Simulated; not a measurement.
# The cost of calculations on BNH4Se

BNH4Se (SMILES NB[SeH]) has 7 atoms, and is taken here as neutral and with spin multiplicity 1. A run at the CCSD(T)/def2-TZVPP level (166 basis functions) finished in 42 s, on 2 threads of an Arm Neoverse V1. Every run below took under a minute.

Neighbour distances include: B–Se 1.96 Å, B–N 1.39 Å, Se–H 1.46 Å, N–H 1.00 to 1.01 Å. Single points, run with an electronic-structure code. Each one ran with 2 threads of an Arm Neoverse V1.

| Method | Basis | Energy (hartree) | Correlation energy (hartree) | HOMO–LUMO gap (eV) | Dipole (D) | Wall time | Notes |
| --- | --- | --- | --- | --- | --- | --- | --- |
| BLYP-D4 | def2-TZVPP (166 functions) | −2483.66929 | – | 4.93 | – | 2.1 s |  |
| revPBE-D4 | def2-TZVPP (166 functions) | −2483.44867 | – | 5.09 | – | 1.8 s |  |
| B97M-V | def2-TZVPP (166 functions) | −2483.22212 | – | 5.56 | – | 7.5 s |  |
| r²SCAN-D4 | def2-TZVPP (166 functions) | −2483.60008 | – | 5.67 | 1.97 | 4.4 s | also forces |
| CAM-B3LYP-D4 | def2-TZVPP (166 functions) | −2483.74495 | – | 9.22 | – | 2.9 s |  |
| HSE06-D4 | def2-TZVPP (166 functions) | −2483.27542 | – | 6.30 | – | 2.7 s |  |
| PBE0-D4 | def2-TZVPP (166 functions) | −2483.27757 | – | 7.07 | – | 2.6 s |  |
| B2PLYP | def2-TZVPP (166 functions) | −2483.20984 | – | – | – | 4.2 s | 11 frozen orbitals |
| MP2 | def2-QZVPP (323 functions) | −2482.37815 | −0.91925 | – | – | 18 s | 11 frozen orbitals |
| RPA@PBE | def2-TZVPP (166 functions) | −2482.32228 | −0.95219 | – | – | 4.0 s | 11 frozen orbitals |
| CCSD(T) | def2-TZVPP (166 functions) | −2482.04899 | −0.64141 | – | – | 42 s | 11 frozen orbitals |

With matching settings and hardware, B2PLYP/def2-TZVPP took about 2.0 times as long as BLYP-D4/def2-TZVPP, RPA@PBE/def2-TZVPP about 1.9 times and CCSD(T)/def2-TZVPP about 20 times. No ratio to BLYP-D4/def2-TZVPP is drawn for r²SCAN-D4/def2-TZVPP or MP2/def2-QZVPP, since the runs differ in settings.

The CCSD(T)/def2-TZVPP run was launched with `dft run in.yaml --threads 2 --pin off --events-out ev --progress --plain --max-ram 4352MiB`.

Each time is the wall time of a single run on a host shared with other jobs, which makes it rough. The times of the program are those of a development build of December 2026. Unless noted, its times include a search for a lower state from other starts. The results hold for the settings shown, and need not be converged.
